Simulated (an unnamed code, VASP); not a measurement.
The cost of calculations on TiTa

The system is a crystal of composition TiTa. A run at the HSE06 level (2 atoms, 6×6×4 k mesh) needed 21 s in the unnamed code, on one NVIDIA H100 GPU and 2 threads of an AMD EPYC 7R13 (Zen 3).

Cell: 2 atoms, space group Cmmm, edges of 2.819, 2.819 and 4.684 Å, angles of 90°, 90° and 109.2°, 17.57 Å³ per atom. Single points with forces and stress, run with the unnamed code. Settings: no spin polarisation.

Method  Basis        k mesh   Gap (eV)  Pressure (GPa)  Wall time  Hardware
PBE     PAW, 420 eV  6×6×4    none      1.6             1.1 s      1 thread, Intel Xeon 6975P-C (Granite Rapids)
r²SCAN  PAW, 500 eV  10×10×6  none      0.0             7.9 s      2 threads, Arm Neoverse N1
HSE06   PAW, 420 eV  6×6×4    none      1.0             21 s       1 × NVIDIA H100 + 2 threads, AMD EPYC 7R13 (Zen 3)
PBE0    PAW, 420 eV  6×6×4    none      0.7             22 s       1 × NVIDIA H100 + 2 threads, AMD EPYC 7R13 (Zen 3)

No ratio to PBE is drawn for r²SCAN, HSE06 or PBE0, since the runs differ in hardware and settings.

The cell is the same as above. Single points with forces and stress, run with VASP 6.6.1. Settings: a 6×6×4 k mesh; no spin polarisation.

Method  Basis                       Gap (eV)  Pressure (GPa)  Hardware                                          Notes
PBE     PAW (Ta_pv, Ti_sv), 520 eV  none      1.6             1 MPI rank, Intel Xeon Platinum 8375C (Ice Lake)
r²SCAN  PAW (Ta_pv, Ti_sv), 550 eV  none      1.0             1 MPI rank, Intel Xeon
PBE0    PAW (Ta_pv, Ti_sv), 400 eV  none      −0.7            1 MPI rank, Intel Xeon Platinum 8375C (Ice Lake)  also fields on a grid

Each step of the PBE0 (VASP) run was launched with:
    mpirun -np 1 vasp_std > vasp.out

Each time is the wall time of a single run on a shared host, where other jobs can slow it. Other jobs may have used the GPU too. The times of the unnamed code are those of a development build of December 2026. Results belong to these settings; their convergence is not shown here.
